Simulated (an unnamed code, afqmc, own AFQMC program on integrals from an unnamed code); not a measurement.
# How long does AFQMC/CISD take for BH3Br?

BH3Br has 5 atoms, and is taken here as neutral and with spin multiplicity 2. A run at the AFQMC/CISD/cc-pVTZ level (115 basis functions) took 1.7 min in afqmc, on one NVIDIA H100 GPU and 2 threads of an AMD EPYC 7R13 (Zen 3), building on an earlier run.

Neighbour distances: Br–H 1.82 Å, B–H 1.19 Å. No bond of normal length joins HBr and BH2, which come within 1.47 Å. The geometry need not be a minimum. Single points, computed with the unnamed code.

| Method | Basis | Energy (hartree) | Correlation energy (hartree) | Dipole (D) | Hardware | Notes |
| --- | --- | --- | --- | --- | --- | --- |
| LDA | cc-pVDZ (56 functions) | −2596.77934 | – | – | 1 thread, Arm Neoverse V1 | unrestricted |
| PBE | cc-pVDZ (56 functions) | −2600.23749 | – | – | 1 thread, Arm Neoverse V1 | unrestricted |
| r²SCAN | cc-pVDZ (56 functions) | −2600.64098 | – | 3.09 | 1 thread, Arm Neoverse V1 | unrestricted; also forces |
| HF | cc-pVDZ (56 functions) | −2598.72784 | – | – | 1 thread, Arm Neoverse V1 | unrestricted |
| B3LYP | cc-pVDZ (56 functions) | −2600.71698 | – | – | 1 thread, Arm Neoverse V1 | unrestricted |
| PBE0 | cc-pVDZ (56 functions) | −2600.33717 | – | 2.97 | 1 thread, Arm Neoverse V1 | unrestricted; also forces |
| ωB97M-V | cc-pVDZ (56 functions) | −2600.49800 | – | 2.77 | 1 thread, Arm Neoverse V1 | unrestricted; also forces |
| B2PLYP | cc-pVDZ (56 functions) | −2600.20422 | – | – | 1 thread, Arm Neoverse V1 | 15 frozen orbitals; unrestricted |
| MP2 | cc-pVDZ (56 functions) | −2623.58980 | −0.20654 | – | 1 thread, Arm Neoverse V1 | 15 frozen orbitals; restricted open-shell; scalar-relativistic |
| RPA@PBE | cc-pVDZ (56 functions) | −2599.09013 | −0.38479 | – | 1 thread, Arm Neoverse V1 | 15 frozen orbitals; unrestricted |
| SC-NEVPT2(3,3) | cc-pVDZ (56 functions) | −2598.92829 | – | – | 1 thread, Arm Neoverse V1 | frozen core; restricted open-shell |
| CCSD(T) | cc-pVDZ (56 functions) | −2598.97839 | −0.25054 | – | 1 thread, Arm Neoverse V1 | 10 frozen orbitals; unrestricted |
| CCSD(T) | def2-QZVPP (236 functions) | −2599.15365 | −0.33586 | – | 1 × NVIDIA H100 + 1 thread, AMD EPYC 7R13 (Zen 3) | 15 frozen orbitals; unrestricted |
| CCSDT(Q) | cc-pVDZ (56 functions) | −2598.96759 | −0.23974 | – | 1 thread, Arm Neoverse V1 | 15 frozen orbitals; unrestricted |

No ratio to PBE/cc-pVDZ is drawn for the higher levels, because of different hardware or settings or searches for a lower state.

The geometry is the same as above. Single point, computed with afqmc (an in-house AFQMC program). Settings: cc-pVTZ (115 functions); unrestricted; 13 correlated electrons; integrals made beforehand. AFQMC/CISD (phaseless, with the CISD trial state; statistical error 0.19 millihartree; time includes a release of the constraint) took 1.7 min on one NVIDIA H100 GPU and 2 threads of an AMD EPYC 7R13 (Zen 3). Result: energy −2599.12585 hartree.

The AFQMC/CISD/cc-pVTZ run was launched with `afqmc ham --method phaseless --trial cisd --walkers 900 --populations 20 --least-time 60 --time-step 0.005 --steps-per-block 50 --equilibration-blocks 28 --max-blocks 4000 --target-error 0.00021 --factor-cut 1e-05 --start spin_pure --seed 709 --release-times 0.24,0.51,0.99,1.62,2.4 --release-step 0.03 --release-every 3 --taylor-order 6`.

Each time is the wall time of a single run on a shared host, where other jobs can slow it. Other jobs may have used the GPU too. The unnamed code was a development build of December 2026. Results belong to these settings; their convergence is not shown here.
